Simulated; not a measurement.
# Timings for C2H4AlFS: PBE, CCSD(T) and more

C2H4AlFS (SMILES [CH3][Al]1[S][CH]1F) has 9 atoms, and is taken here as neutral and with spin multiplicity 1. A run at the CCSD(T)/def2-TZVPP level (233 basis functions) needed 70 s, on 4 threads of an AMD EPYC 7B13 (Zen 3).

Neighbour distances include: Al–S 2.13 Å, C–S 1.89 Å, Al–C 1.93 Å, C–F 1.38 Å. Single points, computed with an electronic-structure code. Each one ran with 4 threads of an AMD EPYC 7B13 (Zen 3).

| Method | Basis | Energy (hartree) | Correlation energy (hartree) | HOMO–LUMO gap (eV) | Dipole (D) | Wall time | Notes |
| --- | --- | --- | --- | --- | --- | --- | --- |
| PBE-D4 | def2-TZVPP (233 functions) | −818.68385 | – | 3.68 | 3.67 | 2.0 s | also forces |
| r²SCAN-D4 | def2-TZVPP (233 functions) | −819.04208 | – | 4.19 | 3.86 | 3.4 s | also forces |
| PBE0-D4 | def2-TZVPP (233 functions) | −818.74358 | – | 5.64 | – | 2.5 s |  |
| ωB97M-V | def2-TZVPP (233 functions) | −819.08128 | – | 9.40 | 4.01 | 8.0 s | also forces |
| ωB97X-V | def2-TZVPP (233 functions) | −819.02151 | – | 9.83 | – | 5.5 s |  |
| B2PLYP | def2-TZVPP (233 functions) | −818.81089 | – | – | – | 4.2 s | 13 frozen orbitals |
| MP2 | def2-QZVPP (431 functions) | −817.96403 | −0.90059 | – | – | 14 s | 13 frozen orbitals |
| CCSD(T) | def2-TZVPP (233 functions) | −817.94433 | −0.90673 | – | – | 70 s | 13 frozen orbitals |

At the same numerical settings on the same kind of machine, r²SCAN-D4/def2-TZVPP took about 1.7 times as long as PBE-D4/def2-TZVPP, and ωB97M-V/def2-TZVPP about 4.1 times. No ratio to PBE-D4/def2-TZVPP is drawn for the other higher levels, since the runs differ in settings.

The CCSD(T)/def2-TZVPP run was launched with `dft run in.yaml --threads 4 --pin off --events-out ev --progress --plain --max-ram 10444MiB`.

Each time is the wall time of a single run on a host shared with other jobs, which makes it rough. The program was a development build of December 2026, and later builds may differ in speed. Unless noted, its times include a search for a lower state from other starts. The results hold for the settings shown, and need not be converged.
